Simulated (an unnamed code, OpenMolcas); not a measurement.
# CAuFO at 15 levels of theory: results, times and hardware

CAuFO has 4 atoms, and is taken here as neutral and with spin multiplicity 1. A run at the CCSD(T)/def2-TZVPP level (149 basis functions) needed 11 s in the unnamed code, on 4 threads of an Arm Neoverse V2, building on an earlier run.

Neighbour distances: Au–F 1.92 Å, Au–C 1.85 Å, C–O 1.15 Å. Single points, run with the unnamed code. Settings: no search from other starts; core potential; started from an earlier run. Each one ran with 4 threads of an Arm Neoverse V2.

| Method | Basis | Energy (hartree) | Correlation energy (hartree) | HOMO–LUMO gap (eV) | Dipole (D) | Wall time | Notes |
| --- | --- | --- | --- | --- | --- | --- | --- |
| PBE-D4 | def2-TZVP (133 functions) | −348.87958 | – | 4.54 | – | 0.60 s |  |
| r²SCAN-D4 | def2-TZVP (133 functions) | −349.00914 | – | 5.01 | 3.52 | 1.6 s | also forces |
| HF | def2-TZVP (133 functions) | −347.07395 | – | 12.88 | – | 0.40 s |  |
| B3LYP-D4 | def2-TZVP (133 functions) | −349.09225 | – | 6.33 | – | 0.80 s |  |
| HSE06-D4 | def2-TZVP (133 functions) | −348.80424 | – | 6.00 | – | 0.85 s |  |
| PBE0-D4 | def2-TZVP (133 functions) | −348.81366 | – | 6.78 | – | 0.75 s |  |
| PBE-QIDH | def2-TZVP (133 functions) | −348.59447 | – | – | – | 1.4 s | 3 frozen orbitals |
| MP2 | def2-TZVP (133 functions) | −348.15872 | −1.08477 | – | – | 0.65 s | 3 frozen orbitals |
| RPA@PBE | def2-TZVP (133 functions) | −348.51018 | −1.50906 | – | – | 1.4 s | 3 frozen orbitals |
| CCSD(T) | def2-TZVPP (149 functions) | −348.33875 | −1.26254 | – | – | 11 s | 3 frozen orbitals |

No ratio to PBE-D4/def2-TZVP is drawn for the higher levels, because of different settings or a start from an earlier run.

Neighbour distances at the start: Au–F 1.92 Å, Au–C 1.86 Å, C–O 1.15 Å. Geometry optimisations, computed with the unnamed code. Settings: core potential.

| Method | Basis | Energy (hartree) | Dipole (D) | Wall time | Hardware | Notes |
| --- | --- | --- | --- | --- | --- | --- |
| LDA | def2-SVP (74 functions) | −347.07739 | 2.93 | 2.5 s | 2 threads, Intel Xeon Platinum 8488C (Sapphire Rapids) |  |
| r²SCAN-D4 | def2-TZVPP (149 functions) | −349.01167 | 3.40 | 9.1 s | 4 threads, Arm Neoverse V2 |  |
| B3LYP-D4 | def2-TZVPP (149 functions) | −349.09499 | 3.92 | 6.5 s | 4 threads, Arm Neoverse V2 |  |
| B2PLYP | def2-TZVPP (149 functions) | −348.77901 | – | 28 s | 4 threads, Intel Xeon Platinum 8259CL (Cascade Lake) | 3 frozen orbitals |

No ratio to LDA/def2-SVP is drawn for r²SCAN-D4/def2-TZVPP, B3LYP-D4/def2-TZVPP or B2PLYP/def2-TZVPP, since the runs differ in hardware and settings.

Another geometry was used too. Neighbour distances: Au–F 1.85 Å, Au–C 1.79 Å, C–O 1.13 Å. Single points, run with OpenMolcas 26.06. Hardware for each run: 1 thread of an Arm Neoverse V1.

| Method | Basis | Energy (hartree) | Correlation energy (hartree) | HOMO–LUMO gap (eV) | Dipole (D) | Notes |
| --- | --- | --- | --- | --- | --- | --- |
| SVWN5 | def2-TZVP (133 functions) | −347.36416 | – | 4.98 | 2.85 | core potential; also forces |
| HF | def2-TZVP (133 functions) | −347.06895 | – | 13.00 | 4.15 | core potential; also forces |
| B3LYP | def2-SVP (74 functions) | −348.80668 | – | 6.64 | 3.19 | core potential; also forces |
| MP2 | def2-SVP (74 functions) | −347.66346 | −0.87643 | – | – | 3 frozen orbitals; core potential |
| CCSD | ANO-RCC-VDZ (79 functions) | −19206.47132 | −0.51250 | – | – | 33 frozen orbitals; DKH2 |

No ratio to SVWN5/def2-TZVP is drawn for B3LYP/def2-SVP, MP2/def2-SVP or CCSD/ANO-RCC-VDZ, since the runs differ in settings.

The CCSD(T)/def2-TZVPP run was launched with `dft run in.yaml --threads 4 --pin off --events-out ev --progress --plain --max-ram 3916MiB`.

Times are wall-clock times, each measured once on a shared host, where other jobs can slow it. The unnamed code was a development build of December 2026, and later builds may differ in speed. Unless noted, its times include a search for a lower state from other starts. The results hold for the settings shown, and need not be converged.
